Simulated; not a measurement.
# What HF and r²SCAN cost for C3H3LiMg

C3H3LiMg has 8 atoms, and is taken here as neutral and with spin multiplicity 1. A run at the r²SCAN-D4/def2-SVP level (84 basis functions) finished in 1.9 s, on 2 threads of an Arm Neoverse V1. Every run below took under ten seconds.

Neighbour distances include: Mg–C 2.65 to 2.66 Å, Li–Mg 2.50 Å, C–C 1.33 to 1.54 Å, Li–C 2.02 Å. Single points, computed with an electronic-structure code. Each run used 2 threads of an Arm Neoverse V1.

| Method | Basis | Energy (hartree) | Wall time | Notes |
| --- | --- | --- | --- | --- |
| r²SCAN-D4 | def2-SVP (84 functions) | −323.33806 | 1.9 s | no search from other starts |
| HF | STO-3G (32 functions) | −318.28297 | 0.12 s |  |

No ratio is drawn from the two times, since the runs differ in settings.

The r²SCAN-D4/def2-SVP run was launched with `dft run input.yaml --threads 2 --pin off --max-ram 4350MiB --events-out events.jsonl --progress --plain --runs-dir runs`.

Each time is the wall time of a single run on a host shared with other jobs, which makes it rough. The program was a development build of December 2026, and later builds may differ in speed. Unless noted, its times include a search for a lower state from other starts. The results hold for the settings shown, and need not be converged.
